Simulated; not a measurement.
# What PBE and PBE0 cost for C12H20F6N2O4S2

C12H20F6N2O4S2 has 46 atoms, and is taken here with a charge of −1 and with spin multiplicity 2. A run at the PBE0-D4/def2-TZVP level (938 basis functions) took 14 s, on one NVIDIA H100 GPU and 2 threads of an AMD EPYC 7R13 (Zen 3). Every run below took under a minute.

Neighbour distances include: S–O 1.48 to 1.49 Å, N–S 1.64 to 1.65 Å, C–S 1.90 Å, C–F 1.35 to 1.36 Å. No bond of normal length joins C9H20N and C3F6NO4S2, which come within 2.15 Å. Single points, run with an electronic-structure code. Settings: def2-TZVP (938 functions); unrestricted; no search from other starts; density fitting. Each run used one NVIDIA H100 GPU and 2 threads of an AMD EPYC 7R13 (Zen 3).

| Method | Energy (hartree) | Wall time | Notes |
| --- | --- | --- | --- |
| PBE-D4 | −2273.82866 | 9.6 s | started from an earlier run |
| BHLYP-D4 | −2274.96041 | 13 s | started from an earlier run |
| PBE0-D4 | −2273.89416 | 14 s |  |

No ratio to PBE-D4 is drawn for BHLYP-D4 or PBE0-D4, because of different settings or a start from an earlier run. The highest filled level lies above zero in at least one run, where the extra charge is then held only by the finite basis.

The PBE0-D4 run was launched with `dft run in.yaml --threads 2 --pin off --events-out ev --progress --plain --max-ram 22528MiB --backend cuda --devices 0, --max-vram 18GiB`.

Times are wall-clock times, each measured once on a shared host, where other jobs can slow it. Other jobs may have used the GPU too. The program was a development build of December 2026, and later builds may differ in speed. Results belong to these settings; their convergence is not shown here.
